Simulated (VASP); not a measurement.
ReBi: results and run times by method

The system is a crystal of composition ReBi. A run at the r²SCAN level (2 atoms, 10×10×10 k mesh) finished in 2.2 min in VASP, with 1 MPI rank on an AMD EPYC 9R45 (Zen 5). Every run below took under five minutes.

Cell: 2 atoms, space group F-43m, edges of 4.398 Å, angles of 60°, 30.07 Å³ per atom. Single points, run with VASP 6.6.1. Settings: plane waves to 520 eV with PAW (Bi_d, Re); a 10×10×10 k mesh; no spin polarisation.

Method  Gap (eV)  Pressure (GPa)  Wall time  Hardware                                               Notes
PBE     none      0.0             82 s       1 MPI rank, Intel Xeon Platinum 8259CL (Cascade Lake)
PBEsol  none      −3.4            68 s       1 MPI rank, Intel Xeon Platinum 8259CL (Cascade Lake)
r²SCAN  none      −1.8            2.2 min    1 MPI rank, AMD EPYC 9R45 (Zen 5)                      also fields on a grid

No ratio to PBE is drawn for r²SCAN, since the runs differ in hardware and settings. The time of r²SCAN includes a first step with PBE, which took 23 s.

Each step of the r²SCAN run was launched with:
    mpirun -np 1 vasp_std > vasp.out

Each time is the wall time of a single run on a host shared with other jobs, which makes it rough. The results hold for the settings shown, and need not be converged.
